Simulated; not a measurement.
# What HF and r²SCAN cost for C4H5Li

C4H5Li has 10 atoms, and is taken here as neutral and with spin multiplicity 1. A run at the r²SCAN-D4/def2-SVP level (90 basis functions) took 2.0 s, on 2 threads of an Arm Neoverse V1. Every run below took under ten seconds.

Neighbour distances: C–C 1.29 to 1.51 Å, Li–C 1.89 to 2.33 Å, C–H 1.08 to 1.09 Å. Single points, run with an electronic-structure code. Each run used 2 threads of an Arm Neoverse V1.
- r²SCAN-D4 (def2-SVP, 90 functions; no search from other starts): 2.0 s; energy −162.65897 hartree
- HF (STO-3G, 30 functions): 0.12 s; energy −159.74553 hartree

No ratio is drawn from the two times, since the runs differ in settings.

The r²SCAN-D4/def2-SVP run was launched with `dft run input.yaml --threads 2 --pin off --max-ram 4350MiB --events-out events.jsonl --progress --plain --runs-dir runs`.

Each time is the wall time of a single run on a host shared with other jobs, which makes it rough. The program was a development build of December 2026, and later builds may differ in speed. Unless noted, its times include a search for a lower state from other starts. Results belong to these settings; their convergence is not shown here.
